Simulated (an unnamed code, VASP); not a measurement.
SrTiTe3: results and run times by method

The system is a crystal of composition SrTiTe3. A relaxation of cell and atoms at the r²SCAN+rVV10 level (10 atoms, 4×4×4 k mesh) needed 72 s in the unnamed code, on 4 threads of an Arm Neoverse V1.

Starting cell: 10 atoms, space group Pm-3m, edges of 7.582 Å, angles of 60°, 30.82 Å³ per atom. Relaxation of cell and atoms, run with the unnamed code. Further output: fields on a grid. Settings: plane waves to 500 eV with PAW; a 4×4×4 k mesh; no spin polarisation. r²SCAN+rVV10 took 72 s on 4 threads of an Arm Neoverse V1. Result: relaxed volume 31.72 Å³/atom, gap 0.04 eV.

The cell is the same as at the start above. Single point, run with VASP 6.6.1. Settings: plane waves to 500 eV with PAW (Sr_sv, Te, Ti_sv); a 4×4×4 k mesh; no spin polarisation; PBEsol. Result: gap 0.07 eV, pressure 0.1 GPa.

The r²SCAN+rVV10 run was launched with:
    dft run input.yaml --threads 4 --pin off --max-ram 4608MiB --backend cpu --events-out ev --progress --plain --runs-dir out

Each time is the wall time of a single run on a shared host, where other jobs can slow it. The unnamed code was a development build of December 2026, and later builds may differ in speed. Gaps are read on the k mesh, which can miss the band edges. The results hold for the settings shown, and need not be converged.
